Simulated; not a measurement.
# InGaAs2: results and run times by method

The system is a crystal of composition InGaAs2. A run at the HSE06 level (8 atoms, 4×2×4 k mesh) took 75 s, on one NVIDIA H100 GPU and 2 threads of an AMD EPYC 7R13 (Zen 3). Every run below took under five minutes.

Cell: 8 atoms, space group Pmn2_1, edges of 4.156, 8.343 and 5.880 Å, angles of 90°, 25.49 Å³ per atom. Single points with forces, stress and bands on a path, run with an electronic-structure code. Settings: no spin polarisation.

| Method | Basis | k mesh | Gap (eV) | Pressure (GPa) | Largest force (eV/Å) | Wall time | Hardware | Notes |
| --- | --- | --- | --- | --- | --- | --- | --- | --- |
| PBE | PAW, 420 eV | 6×4×4 | none | 2.4 | 0.041 | 51 s | 2 threads, AMD EPYC 7R13 (Zen 3) |  |
| r²SCAN | PAW, 500 eV | 6×4×4 | 0.34 | 0.0 | 0.004 | 42 s | 2 threads, AMD EPYC 7R13 (Zen 3) | also fields on a grid |
| HSE06 | PAW, 420 eV | 4×2×4 | 0.70 | 0.3 | 0.065 | 75 s | 1 × NVIDIA H100 + 2 threads, AMD EPYC 7R13 (Zen 3) | also fields on a grid |

No ratio to PBE is drawn for r²SCAN or HSE06, since the runs differ in hardware or settings.

Starting cell: 8 atoms, space group Pmn2_1, edges of 4.212, 8.456 and 5.961 Å, angles of 90°, 26.54 Å³ per atom. Relaxation of cell and atoms, run with an electronic-structure code. Settings: plane waves to 500 eV with PAW; a 6×4×4 k mesh; no spin polarisation. r²SCAN took 2.1 min on 2 threads of an AMD EPYC 7R13 (Zen 3). Result: relaxed volume 25.49 Å³/atom, gap 0.34 eV.

The r²SCAN (relaxation) run was launched with `dft run input.yaml --threads 2 --pin off --max-ram 29491MiB --backend cpu --events-out ev --progress --plain --runs-dir out`.

Times are wall-clock times, each measured once on a host shared with other jobs, which makes it rough. Other jobs may have used the GPU too. The times of the program are those of a development build of December 2026. Gaps are read on the k mesh, which can miss the band edges. The results hold for the settings shown, and need not be converged.
